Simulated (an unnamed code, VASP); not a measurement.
# The cost of calculations on VMoS3

The system is a crystal of composition VMoS3. A run at the r²SCAN level (5 atoms, 8×8×8 k mesh) finished in 64 s in the unnamed code, on 1 thread of an Intel Xeon Platinum 8259CL (Cascade Lake).

Starting cell: 5 atoms, space group Amm2, edges of 4.635, 4.747 and 4.747 Å, angles of 88.4°, 90° and 90°, 20.88 Å³ per atom. Relaxation of cell and atoms, run with VASP 6.6.1. Further output: populations. Settings: plane waves to 500 eV with PAW (Mo_sv, S, V_sv); a 3×3×3 k mesh; spin-polarised; PBE. Result: relaxed volume 22.58 Å³/atom, no gap, net moment 4.94 μB.

Another cell: 5 atoms, space group Amm2, edges of 4.121, 4.678 and 4.678 Å, angles of 114.3°, 90° and 90°, 16.43 Å³ per atom. Single point with forces and stress, run with the unnamed code. Settings: plane waves to 500 eV with PAW; an 8×8×8 k mesh; no spin polarisation. r²SCAN took 64 s on 1 thread of an Intel Xeon Platinum 8259CL (Cascade Lake). Result: no gap, pressure −0.9 GPa, largest force 0.064 eV/Å.

The r²SCAN run was launched with `dft run input.yaml --threads 1 --pin off --max-ram 2560MiB --backend cpu --events-out ev --progress --plain --runs-dir out`.

Times are wall-clock times, each measured once on a shared host, where other jobs can slow it. The unnamed code was a development build of December 2026, and later builds may differ in speed. The 3×3×3 mesh is coarse, and a denser one would cost more. Results belong to these settings; their convergence is not shown here.
